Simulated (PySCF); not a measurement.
# How long does TPSSh take for C4H12Th?

C4H12Th has 17 atoms, and is taken here as neutral and with spin multiplicity 1. A run at the TPSSh level (203 basis functions) needed 27 s in PySCF, on 4 threads of an Arm Neoverse V1, building on an earlier run.

Neighbour distances: Th–C 2.46 Å, C–H 1.11 Å. Single points with forces, run with PySCF 2.14.0. Settings: Th Stuttgart RSC 1997 with ECP60, C def2-SVP, H def2-SVP (203 functions); density fitting; started from an earlier run. Each one ran with 4 threads of an Arm Neoverse V1.

| Method | Energy (hartree) | HOMO–LUMO gap (eV) | Wall time |
| --- | --- | --- | --- |
| BP86 | −567.32802 | 3.50 | 16 s |
| revPBE | −567.15953 | 3.56 | 18 s |
| M06-L | −567.19368 | 4.08 | 28 s |
| TPSSh | −567.03385 | 4.74 | 27 s |

No ratio to BP86 is drawn for M06-L or TPSSh, because of a start from an earlier run.

The TPSSh run was launched with `OMP_NUM_THREADS=4 python run.py`.

Each time is the wall time of a single run on a host shared with other jobs, which makes it rough. The results hold for the settings shown, and need not be converged.
